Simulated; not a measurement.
# The cost of calculations on GaAl4Sb5

The system is a crystal of composition GaAl4Sb5. A run at the r²SCAN level (10 atoms, 8×8×8 k mesh) finished in 2.1 min, on 2 threads of an AMD EPYC 7R43 (Zen 3). Every run below took under five minutes.

Cell: 10 atoms, space group Imm2, edges of 11.654 Å, angles of 158.2°, 38.2° and 149°, 30.23 Å³ per atom. Single points with forces and stress, computed with an electronic-structure code. Settings: an 8×8×8 k mesh; no spin polarisation. Hardware for each run: 2 threads of an AMD EPYC 7R43 (Zen 3).
- LDA (plane waves to 420 eV with PAW): 73 s; gap 0.70 eV, pressure −3.2 GPa, largest force 0.108 eV/Å
- PBEsol (plane waves to 420 eV with PAW): 81 s; gap 0.82 eV, pressure −1.9 GPa, largest force 0.087 eV/Å
- r²SCAN (plane waves to 500 eV with PAW): 2.1 min; gap 1.24 eV, pressure −1.5 GPa, largest force 0.075 eV/Å

No ratio to LDA is drawn for r²SCAN, since the runs differ in settings.

The r²SCAN run was launched with `dft run input.yaml --threads 2 --pin off --max-ram 5120MiB --backend cpu --events-out ev --progress --plain --runs-dir out`.

Times are wall-clock times, each measured once on a shared host, where other jobs can slow it. The times of the program are those of a development build of December 2026. Gaps are read on the k mesh, which can miss the band edges. Results belong to these settings; their convergence is not shown here.
